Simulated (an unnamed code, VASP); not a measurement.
Pt2PdAs2: results and run times by method

The system is a crystal of composition Pt2PdAs2. A relaxation of cell and atoms at the r²SCAN+rVV10 level (10 atoms, 6×6×2 k mesh) took 93 min in VASP, with 1 MPI rank on an Intel Xeon Platinum 8481C (Sapphire Rapids).

Starting cell: 10 atoms, space group P6_3/mmc, edges of 4.220, 4.220 and 11.231 Å, angles of 90°, 90° and 120°, 17.32 Å³ per atom. Relaxation of cell and atoms, run with VASP 6.6.1. Settings: plane waves to 550 eV with PAW (As, Pd, Pt); a 6×6×2 k mesh; no spin polarisation. r²SCAN+rVV10 took 93 min with 1 MPI rank on an Intel Xeon Platinum 8481C (Sapphire Rapids). Result: relaxed volume 17.53 Å³/atom, no gap.

The time of r²SCAN+rVV10 includes a first relaxation with PBE, which took 15 min.

Starting cell: 10 atoms, space group P6_3/mmc, edges of 3.850, 3.850 and 13.678 Å, angles of 90°, 90° and 120°, 17.56 Å³ per atom. Relaxation of cell and atoms, run with the unnamed code. Settings: plane waves to 420 eV with PAW; a 6×6×2 k mesh; no spin polarisation; PBEsol. Result: relaxed volume 17.32 Å³/atom, no gap.

Each step of the r²SCAN+rVV10 run was launched with:
    mpirun -np 1 vasp_std > vasp.out

Times are wall-clock times, each measured once on a host shared with other jobs, which makes it rough. The results hold for the settings shown, and need not be converged.
